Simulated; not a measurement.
# CH6BGaO2: results and run times by method

CH6BGaO2 (SMILES CB[O][GaH][OH]) has 11 atoms, and is taken here as neutral and with spin multiplicity 3, which need not be its ground state. A run at the PBE0/def2-SVPD level (172 basis functions) finished in 30 s, on 2 threads of an Intel Xeon at 2.5 GHz (Skylake/Cascade Lake).

Neighbour distances include: Ga–O 1.79 to 1.83 Å, B–O 1.35 Å, B–C 1.57 Å, Ga–H 1.54 Å. Single point, computed with an electronic-structure code. Settings: def2-SVPD (172 functions); unrestricted. PBE0 took 30 s on 2 threads of an Intel Xeon at 2.5 GHz (Skylake/Cascade Lake). Result: energy −2140.87615 hartree.

Another geometry was used too. Neighbour distances include: Ga–O 1.71 to 1.73 Å, B–O 1.33 Å, B–C 1.59 Å, Ga–H 1.50 Å. Single point, run with an electronic-structure code. Settings: def2-SVP (118 functions); unrestricted; no search from other starts. r²SCAN-D4 took 11 s on 2 threads of an Intel Xeon at 2.5 GHz (Skylake/Cascade Lake). Result: energy −2141.22475 hartree.

The PBE0/def2-SVPD run was launched with `dft run input.yaml --threads 2 --pin off --max-ram 4350MiB --events-out events.jsonl --progress --plain --runs-dir runs`.

Times are wall-clock times, each measured once on a shared host, where other jobs can slow it. The times of the program are those of a development build of December 2026. Unless noted, its times include a search for a lower state from other starts. The results hold for the settings shown, and need not be converged.
